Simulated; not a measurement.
# C3H6Al2: results and run times by method

C3H6Al2 (SMILES [AlH2][C]#C[CH2][AlH2]) has 11 atoms, and is taken here as neutral and with spin multiplicity 1. A run at the r²SCAN-D4/def2-SVP level (108 basis functions) needed 2.2 s, on 2 threads of an Arm Neoverse V2.

Neighbour distances: Al–C 1.93 to 2.02 Å, C–C 1.22 to 1.44 Å, Al–H 1.55 Å, C–H 1.10 Å. Single points, computed with an electronic-structure code. Hardware for each run: 2 threads of an Arm Neoverse V2.

| Method | Basis | Energy (hartree) | Wall time | Notes |
| --- | --- | --- | --- | --- |
| r²SCAN-D4 | def2-SVP (108 functions) | −602.32689 | 2.2 s | no search from other starts |
| HF | STO-3G (39 functions) | −593.65985 | 0.18 s |  |

No ratio is drawn from the two times, since the runs differ in settings.

The r²SCAN-D4/def2-SVP run was launched with `dft run input.yaml --threads 2 --pin off --max-ram 4350MiB --events-out events.jsonl --progress --plain --runs-dir runs`.

Each time is the wall time of a single run on a shared host, where other jobs can slow it. The times of the program are those of a development build of December 2026. Unless noted, its times include a search for a lower state from other starts. Results belong to these settings; their convergence is not shown here.
